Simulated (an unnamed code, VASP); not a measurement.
# BeZn9TeSe9 at 2 levels of theory: results, times and hardware

The system is an interface cell of composition BeZn9TeSe9. A run at the HSE06+SOC level (20 atoms, 4×4×1 k mesh) finished in 90 s in the unnamed code, on one NVIDIA GB200 GPU and 8 threads of an Arm Neoverse V2.

Cell: 20 atoms, edges of 3.963, 3.963 and 28.303 Å, angles of 90°. Single point with forces, populations and analysis of states, computed with the unnamed code. Settings: plane waves to 420 eV with PAW; a 4×4×1 k mesh; noncollinear spin. HSE06+SOC took 90 s on one NVIDIA GB200 GPU and 8 threads of an Arm Neoverse V2. Result: gap 2.09 eV, largest force 0.161 eV/Å.

The cell is the same as above. Single point with forces and stress, run with VASP 6.6.1. Settings: plane waves to 520 eV with PAW (Be, Se, Te, Zn); a 6×6×1 k mesh; no spin polarisation. PBEsol result: gap 1.10 eV, largest force 0.013 eV/Å.

The HSE06+SOC run was launched with `dft run in.yaml --threads 8 --pin off --max-ram 118750MiB --runs-dir r --events-out ev --progress --plain --backend cuda --devices 0, --max-vram 170GiB`.

Times are wall-clock times, each measured once on a shared host, where other jobs can slow it. Other jobs may have used the GPU too. The unnamed code was a development build of December 2026, and later builds may differ in speed. With spin, its times can include a search for a lower state. Gaps lie between the cell's highest filled and lowest empty level on the k mesh. The results hold for the settings shown, and need not be converged.
